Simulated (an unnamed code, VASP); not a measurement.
# What r²SCAN cost for Zr2OF2

The system is a crystal of composition Zr2OF2. A run at the r²SCAN level (5 atoms, 12×12×4 k mesh) finished in 16 s in the unnamed code, on 1 thread of an Intel Xeon Platinum 8259CL (Cascade Lake).

Starting cell: 5 atoms, space group P-3m1, edges of 3.451, 3.451 and 6.041 Å, angles of 90°, 90° and 120°, 12.46 Å³ per atom. Relaxation of cell and atoms, computed with VASP 6.6.1. Settings: plane waves to 600 eV with PAW (F, O, Zr_sv); a 6×6×4 k mesh; no spin polarisation; PBE. Result: relaxed volume 13.75 Å³/atom, no gap.

Another cell: 5 atoms, space group P-3m1, edges of 3.088, 3.088 and 9.278 Å, angles of 90°, 90° and 120°, 15.33 Å³ per atom. Single point with forces and stress, computed with the unnamed code. Settings: plane waves to 500 eV with PAW; a 12×12×4 k mesh; no spin polarisation. r²SCAN took 16 s on 1 thread of an Intel Xeon Platinum 8259CL (Cascade Lake). Result: gap 1.09 eV, pressure −2.2 GPa, largest force 0.242 eV/Å.

The r²SCAN run was launched with `dft run input.yaml --threads 1 --pin off --max-ram 2560MiB --backend cpu --events-out ev --progress --plain --runs-dir out`.

Each time is the wall time of a single run on a host shared with other jobs, which makes it rough. The times of the unnamed code are those of a development build of December 2026. Gaps are read on the k mesh, which can miss the band edges. Results belong to these settings; their convergence is not shown here.
